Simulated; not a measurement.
# What HF and r²SCAN cost for C2H8BSi

C2H8BSi (SMILES B[CH]C[SiH3]) has 12 atoms, and is taken here as neutral and with spin multiplicity 2. A run at the r²SCAN-D4/def2-SVP level (100 basis functions) finished in 3.3 s, on 2 threads of an Arm Neoverse V2. Every run below took under ten seconds.

Neighbour distances include: Si–C 1.94 Å, C–C 1.46 Å, B–C 1.50 Å, Si–H 1.46 to 1.47 Å. Single points, computed with an electronic-structure code. Settings: unrestricted. Each one ran with 2 threads of an Arm Neoverse V2.

| Method | Basis | Energy (hartree) | Wall time | Notes |
| --- | --- | --- | --- | --- |
| r²SCAN-D4 | def2-SVP (100 functions) | −395.02605 | 3.3 s | no search from other starts |
| HF | STO-3G (32 functions) | −389.39846 | 0.16 s |  |

No ratio is drawn from the two times, since the runs differ in settings.

The r²SCAN-D4/def2-SVP run was launched with `dft run input.yaml --threads 2 --pin off --max-ram 4350MiB --events-out events.jsonl --progress --plain --runs-dir runs`.

Each time is the wall time of a single run on a shared host, where other jobs can slow it. The program was a development build of December 2026, and later builds may differ in speed. Unless noted, its times include a search for a lower state from other starts. The results hold for the settings shown, and need not be converged.
